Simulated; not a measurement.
# How long does r²SCAN take for C5H4ClN?

C5H4ClN (SMILES CC(Cl)C#CC#N) has 11 atoms, and is taken here as neutral and with spin multiplicity 1. A run at the r²SCAN-D4/def2-SVP level (122 basis functions) needed 2.2 s, on 2 threads of an Intel Xeon at 2.7 GHz. Every run below took under ten seconds.

Neighbour distances: C–Cl 1.82 Å, C–N 1.15 Å, C–C 1.21 to 1.52 Å, C–H 1.09 Å. Single points, run with an electronic-structure code. Each one ran with 2 threads of an Intel Xeon at 2.7 GHz.

| Method | Basis | Energy (hartree) | Wall time | Notes |
| --- | --- | --- | --- | --- |
| r²SCAN-D4 | def2-SVP (122 functions) | −707.29926 | 2.2 s | no search from other starts |
| HF | STO-3G (43 functions) | −697.57295 | 0.35 s |  |

No cost ratio is given, since the runs differ in settings.

The r²SCAN-D4/def2-SVP run was launched with `dft run input.yaml --threads 2 --pin off --max-ram 4350MiB --events-out events.jsonl --progress --plain --runs-dir runs`.

Each time is the wall time of a single run on a shared host, where other jobs can slow it. The program was a development build of December 2026, and later builds may differ in speed. Unless noted, its times include a search for a lower state from other starts. The results hold for the settings shown, and need not be converged.
